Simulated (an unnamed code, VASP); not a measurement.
Si25O48: PBEsol and HSE06

The system is a supercell of composition Si25O48. A run at the HSE06 level (73 atoms, 1×1×1 shifted k mesh) took 39 s in the unnamed code, on one NVIDIA H100 GPU and 2 threads of an AMD EPYC 7R13 (Zen 3).

Cell: 73 atoms, edges of 9.902, 9.902 and 10.886 Å, angles of 90°, 90° and 120°, 12.66 Å³ per atom. Single point with forces, populations and analysis of states, run with the unnamed code. Settings: plane waves to 420 eV with PAW; a 1×1×1 shifted k mesh; no spin polarisation; symmetry off. HSE06 took 39 s on one NVIDIA H100 GPU and 2 threads of an AMD EPYC 7R13 (Zen 3). Result: gap 4.05 eV, largest force 0.402 eV/Å.

Cell: 73 atoms, edges of 9.902, 9.902 and 10.886 Å, angles of 90°, 90° and 120°, 12.66 Å³ per atom. Its atoms' positions may differ from those above. Single point with forces and stress, computed with VASP 6.6.1. Settings: plane waves to 520 eV with PAW (O, Si); a 1×1×1 shifted k mesh; no spin polarisation; symmetry off; PBEsol with 1 MPI rank on an AMD EPYC 7R43 (Zen 3). Result: gap 3.18 eV, pressure 2.2 GPa, largest force 0.066 eV/Å.

The HSE06 run was launched with:
    dft run in.yaml --threads 2 --pin off --max-ram 20900MiB --runs-dir r --events-out ev --progress --plain --backend cuda --devices 0, --max-vram 18GiB

Each time is the wall time of a single run on a shared host, where other jobs can slow it. Other jobs may have used the GPU too. The unnamed code was a development build of December 2026, and later builds may differ in speed. Gaps lie between the cell's highest filled and lowest empty level on the k mesh. The 1×1×1 mesh is coarse, and a denser one would cost more. The results hold for the settings shown, and need not be converged.
